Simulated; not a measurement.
# C4H4BBrS: results and run times by method

C4H4BBrS (SMILES Bc1ccc(Br)s1) has 11 atoms, and is taken here as neutral and with spin multiplicity 1. A run at the CCSD(T)/def2-SVP level (140 basis functions) needed 99 s, on 2 threads of an AMD EPYC (Zen 3). Every run below took under five minutes.

Neighbour distances include: C–Br 1.88 Å, C–S 1.72 to 1.76 Å, C–C 1.38 to 1.41 Å, B–C 1.52 Å. Single points, run with an electronic-structure code. Each run used 2 threads of an AMD EPYC (Zen 3).
- MP2 (def2-TZVPP, 301 functions; 19 frozen orbitals): 38 s; energy −3149.65696 hartree, correlation energy −1.18219 hartree
- CCSD(T) (def2-SVP, 140 functions; 19 frozen orbitals): 99 s; energy −3148.86630 hartree, correlation energy −1.04520 hartree

No cost ratio is given, since the runs differ in settings.

Another geometry was used too. Neighbour distances include: C–Br 1.88 Å, C–S 1.72 to 1.75 Å, C–C 1.37 to 1.40 Å, B–C 1.52 Å. Single point, run with an electronic-structure code. Settings: def2-SVP (140 functions); no search from other starts. r²SCAN-D4 took 6.9 s on 2 threads of an AMD EPYC (Zen 3). Result: energy −3151.29595 hartree, HOMO–LUMO gap 3.55 eV.

The CCSD(T)/def2-SVP run was launched with `dft run input.yaml --threads 2 --pin off --max-ram 5220MiB --events-out events.jsonl --progress --plain --runs-dir runs`.

Each time is the wall time of a single run on a host shared with other jobs, which makes it rough. The program was a development build of December 2026, and later builds may differ in speed. Unless noted, its times include a search for a lower state from other starts. Results belong to these settings; their convergence is not shown here.
